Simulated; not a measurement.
C9H20: results and run times by method

C9H20 (SMILES CC(C)CCC(C)(C)C) has 29 atoms, and is taken here as neutral and with spin multiplicity 1. A run at the CCSD(T)/def2-TZVPP level (559 basis functions) finished in 2.3 min, on one NVIDIA H100 GPU and 4 threads of an AMD EPYC 7R13 (Zen 3). Every run below took under five minutes.

Neighbour distances: C–C 1.52 to 1.54 Å, C–H 1.09 to 1.10 Å. Single points, run with an electronic-structure code. Each run used one NVIDIA H100 GPU and 4 threads of an AMD EPYC 7R13 (Zen 3).

Method     Basis                        Energy (hartree)  Correlation energy (hartree)  HOMO–LUMO gap (eV)  Dipole (D)  Wall time  Notes
BLYP-D4    def2-TZVPP (559 functions)   −354.96441        –                             7.27                –           6.5 s
revPBE-D4  def2-TZVPP (559 functions)   −355.10355        –                             7.41                –           8.5 s
B97M-V     def2-TZVPP (559 functions)   −355.16794        –                             7.84                –           11 s
r²SCAN-D4  def2-TZVPP (559 functions)   −354.92769        –                             8.26                0.09        9.5 s      also forces
HSE06-D4   def2-TZVPP (559 functions)   −354.70010        –                             8.67                –           7.0 s
LC-ωPBE    def2-TZVPP (559 functions)   −354.93967        –                             14.19               –           10 s
PBE0-D4    def2-TZVPP (559 functions)   −354.72518        –                             9.44                –           8.5 s
PBE-QIDH   def2-TZVPP (559 functions)   −354.66677        –                             –                   –           7.0 s      9 frozen orbitals
MP2        def2-QZVPP (1113 functions)  −354.31220        −1.69925                      –                   –           22 s       9 frozen orbitals
RPA@PBE    def2-TZVPP (559 functions)   −355.21275        −2.69971                      –                   –           5.5 s      9 frozen orbitals
CCSD(T)    def2-TZVPP (559 functions)   −354.36404        −1.76770                      –                   –           2.3 min    9 frozen orbitals

No ratio to BLYP-D4/def2-TZVPP is drawn for the higher levels, because of different settings or a GPU on a shared host.

The CCSD(T)/def2-TZVPP run was launched with:
    dft run in.yaml --threads 4 --pin off --events-out ev --progress --plain --max-ram 66560MiB --backend cuda --devices 0, --max-vram 37GiB

Each time is the wall time of a single run on a host shared with other jobs, which makes it rough. Other jobs may have used the GPU too. The program was a development build of December 2026, and later builds may differ in speed. Unless noted, its times include a search for a lower state from other starts. The results hold for the settings shown, and need not be converged.
